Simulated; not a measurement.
# Timings for NaSiH2SF: BLYP, RPA@PBE and more

NaSiH2SF (SMILES [F][Na].[SiH]S) has 6 atoms, and is taken here as neutral and with spin multiplicity 1. A run at the RPA@PBE/def2-TZVPD level (182 basis functions) took 12 s, on 1 thread of an Intel Xeon at 2.7 GHz. Every run below took under a minute.

Neighbour distances: Si–S 2.12 Å, Na–F 1.92 Å, S–H 1.35 Å, Si–H 1.52 Å. No bond of normal length joins NaF and SiH2S, which come within 3.11 Å. Single points, run with an electronic-structure code. Settings: def2-TZVPD (182 functions). Each one ran with 1 thread of an Intel Xeon at 2.7 GHz.

| Method | Energy (hartree) | Correlation energy (hartree) | Wall time | Notes |
| --- | --- | --- | --- | --- |
| BLYP | −951.11760 | – | 6.6 s |  |
| B97M-V | −950.86619 | – | 17 s |  |
| B3LYP-D4 | −951.18325 | – | 7.2 s |  |
| LC-ωPBE | −950.78427 | – | 6.0 s |  |
| ωB97X-V | −950.93794 | – | 17 s |  |
| MP2 | −949.73040 | −0.71950 | 8.1 s | 12 frozen orbitals |
| RPA@PBE | −950.12297 | −1.16319 | 12 s | 12 frozen orbitals |

On like hardware and at like settings, B97M-V took about 2.6 times as long as BLYP, B3LYP-D4 about 1.1 times and RPA@PBE about 1.8 times. No ratio to BLYP is drawn for MP2, because of searches for a lower state.

The RPA@PBE run was launched with `dft run molecule.yaml --threads 1 --pin off --max-ram 2610MiB --events-out events.jsonl --progress --plain --runs-dir runs`.

Times are wall-clock times, each measured once on a host shared with other jobs, which makes it rough. The times of the program are those of a development build of December 2026. Unless noted, its times include a search for a lower state from other starts. The results hold for the settings shown, and need not be converged.
